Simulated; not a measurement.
# How long does r²SCAN take for ScTe?

The system is a crystal of composition ScTe. A relaxation of cell and atoms at the r²SCAN level (2 atoms, 12×12×12 k mesh) finished in 43 s, on 1 thread of an Arm Neoverse V1. Every run below took under five minutes.

Starting cell: 2 atoms, space group Fm-3m, edges of 4.171 Å, angles of 60°, 25.66 Å³ per atom. Relaxations of cell and atoms, run with an electronic-structure code. Settings: no spin polarisation.
- PBE (plane waves to 420 eV with PAW; 16×16×16 mesh; also fields on a grid): 74 s on 1 thread of an Intel Xeon at 2.5 GHz (Skylake/Cascade Lake); relaxed volume 25.59 Å³/atom, no gap
- r²SCAN (plane waves to 500 eV with PAW; 12×12×12 mesh): 43 s on 1 thread of an Arm Neoverse V1; relaxed volume 25.49 Å³/atom, no gap

No ratio is drawn from the two times, since the runs differ in hardware and settings.

The r²SCAN run was launched with `dft run input.yaml --threads 1 --pin off --max-ram 2560MiB --backend cpu --events-out ev --progress --plain --runs-dir out`.

Each time is the wall time of a single run on a host shared with other jobs, which makes it rough. The times of the program are those of a development build of December 2026. Results belong to these settings; their convergence is not shown here.
